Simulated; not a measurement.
# C3HNNa: results and run times by method

C3HNNa has 6 atoms, and is taken here as neutral and with spin multiplicity 2. A run at the MP2/def2-TZVPP level (170 basis functions) needed 7.8 s, on 2 threads of an Arm Neoverse V1. Every run below took under a minute.

Neighbour distances include: Na–N 2.82 Å, Na–C 2.43 to 2.61 Å, C–N 1.17 Å, C–C 1.29 to 1.37 Å. Single points, run with an electronic-structure code. Settings: unrestricted. Each one ran with 2 threads of an Arm Neoverse V1.

| Method | Basis | Energy (hartree) | Correlation energy (hartree) | Dipole (D) | Wall time | Notes |
| --- | --- | --- | --- | --- | --- | --- |
| PBE0 | def2-TZVPD (192 functions) | −331.62004 | – | 6.21 | 9.6 s | also forces |
| MP2 | def2-TZVPP (170 functions) | −331.24051 | −0.78269 | – | 7.8 s | 5 frozen orbitals |
| CCSD(T) | def2-SVP (76 functions) | −330.77466 | −0.57154 | – | 12 s | 5 frozen orbitals |

No ratio to PBE0/def2-TZVPD is drawn for MP2/def2-TZVPP or CCSD(T)/def2-SVP, since the runs differ in settings. ⟨S²⟩ of the unrestricted determinant reaches 1.05, against 0.75 for a pure spin state.

Another geometry was used too. Neighbour distances include: Na–N 2.65 Å, Na–C 2.40 to 2.57 Å, C–N 1.17 Å, C–C 1.26 to 1.34 Å. Single point, computed with an electronic-structure code. Settings: def2-SVP (76 functions); unrestricted; no search from other starts. r²SCAN-D4 took 3.3 s on 2 threads of an Arm Neoverse V1. Result: energy −331.54685 hartree.

The MP2/def2-TZVPP run was launched with `dft run input.yaml --threads 2 --pin off --max-ram 4350MiB --events-out events.jsonl --progress --plain --runs-dir runs`.

Times are wall-clock times, each measured once on a shared host, where other jobs can slow it. The program was a development build of December 2026, and later builds may differ in speed. Unless noted, its times include a search for a lower state from other starts. Results belong to these settings; their convergence is not shown here.
